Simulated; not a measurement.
Be2Te at 10 levels of theory: results, times and hardware

Be2Te has 3 atoms, and is taken here with a charge of +1 and with spin multiplicity 4, which need not be its ground state. A run at the CCSD(T)/def2-TZVPP level (88 basis functions) finished in 3.6 s, on 4 threads of an Arm Neoverse V2, building on an earlier run.

Neighbour distances: Be–Te 2.48 Å. Single points, run with an electronic-structure code. Settings: unrestricted; core potential; started from an earlier run. Each one ran with 4 threads of an Arm Neoverse V2.

Method     Basis                      Energy (hartree)  Correlation energy (hartree)  Wall time  Notes
PBE-D4     def2-TZVP (88 functions)   −297.07060        –                             0.90 s     no search from other starts
revPBE-D4  def2-TZVP (88 functions)   −297.19234        –                             0.90 s     no search from other starts
r²SCAN-D4  def2-TZVP (88 functions)   −297.22836        –                             2.1 s      no search from other starts
BHLYP-D4   def2-TZVP (88 functions)   −297.07930        –                             1.1 s      no search from other starts
LC-ωPBE    def2-TZVP (88 functions)   −297.11928        –                             1.2 s      no search from other starts
PBE0-D4    def2-TZVP (88 functions)   −297.09994        –                             1.4 s
B2PLYP     def2-TZVP (88 functions)   −296.93522        –                             1.5 s      4 frozen orbitals; no search from other starts
MP2        def2-TZVP (88 functions)   −296.48654        −0.51478                      0.60 s     4 frozen orbitals; no search from other starts
RPA@PBE    def2-TZVP (88 functions)   −296.71132        −0.76672                      1.4 s      4 frozen orbitals; no search from other starts
CCSD(T)    def2-TZVPP (88 functions)  −296.49526        −0.52350                      3.6 s      4 frozen orbitals; no search from other starts

No ratio to PBE-D4/def2-TZVP is drawn for the higher levels, because of different settings or a start from an earlier run.

The CCSD(T)/def2-TZVPP run was launched with:
    dft run in.yaml --threads 4 --pin off --events-out ev --progress --plain --max-ram 3916MiB

Times are wall-clock times, each measured once on a host shared with other jobs, which makes it rough. The times of the program are those of a development build of December 2026. Unless noted, its times include a search for a lower state from other starts. Results belong to these settings; their convergence is not shown here.
